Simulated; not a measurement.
# What HF and r²SCAN cost for CHAlCaFO

CHAlCaFO has 6 atoms, and is taken here with a charge of −1 and with spin multiplicity 1. A run at the r²SCAN-D4/def2-SVPD level (125 basis functions) needed 3.6 s, on 2 threads of an Arm Neoverse V1. Every run below took under ten seconds.

Neighbour distances include: Ca–Al 2.72 Å, Ca–O 2.52 Å, Al–F 1.75 Å, Al–C 2.14 Å. Single points, run with an electronic-structure code. Each run used 2 threads of an Arm Neoverse V1.
- r²SCAN-D4 (def2-SVPD, 125 functions; no search from other starts): 3.6 s; energy −1133.30607 hartree
- HF (STO-3G, 38 functions): 0.34 s; energy −1118.55766 hartree

No ratio is drawn from the two times, since the runs differ in settings.

The r²SCAN-D4/def2-SVPD run was launched with `dft run input.yaml --threads 2 --pin off --max-ram 4350MiB --events-out events.jsonl --progress --plain --runs-dir runs`.

Each time is the wall time of a single run on a host shared with other jobs, which makes it rough. The program was a development build of December 2026, and later builds may differ in speed. Unless noted, its times include a search for a lower state from other starts. The results hold for the settings shown, and need not be converged.
